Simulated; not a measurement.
# Ge4O6Cl4 at 3 levels of theory: results, times and hardware

Ge4O6Cl4 has 14 atoms, and is taken here as neutral and with spin multiplicity 3, which need not be its ground state. A run at the PBE0-D4/def2-SVP level (284 basis functions) finished in 3.2 min, on 4 threads of an Arm Neoverse V1.

Neighbour distances: Ge–Ge 3.00 Å, Ge–Cl 2.10 Å, Ge–O 1.78 Å. Single points, computed with an electronic-structure code. Settings: def2-SVP (284 functions); unrestricted; no search from other starts. Each one ran with 4 threads of an Arm Neoverse V1.

| Method | Energy (hartree) | Wall time | Notes |
| --- | --- | --- | --- |
| PBE-D4 | −10596.07291 | 1.9 min | started from an earlier run |
| r²SCAN-D4 | −10598.16408 | 4.8 min | started from an earlier run |
| PBE0-D4 | −10596.37191 | 3.2 min |  |

No ratio to PBE-D4 is drawn for r²SCAN-D4 or PBE0-D4, because of different settings or a start from an earlier run.

The PBE0-D4 run was launched with `dft run in.yaml --threads 4 --pin off --events-out ev --progress --plain --max-ram 6963MiB`.

Times are wall-clock times, each measured once on a shared host, where other jobs can slow it. The program was a development build of December 2026, and later builds may differ in speed. The results hold for the settings shown, and need not be converged.
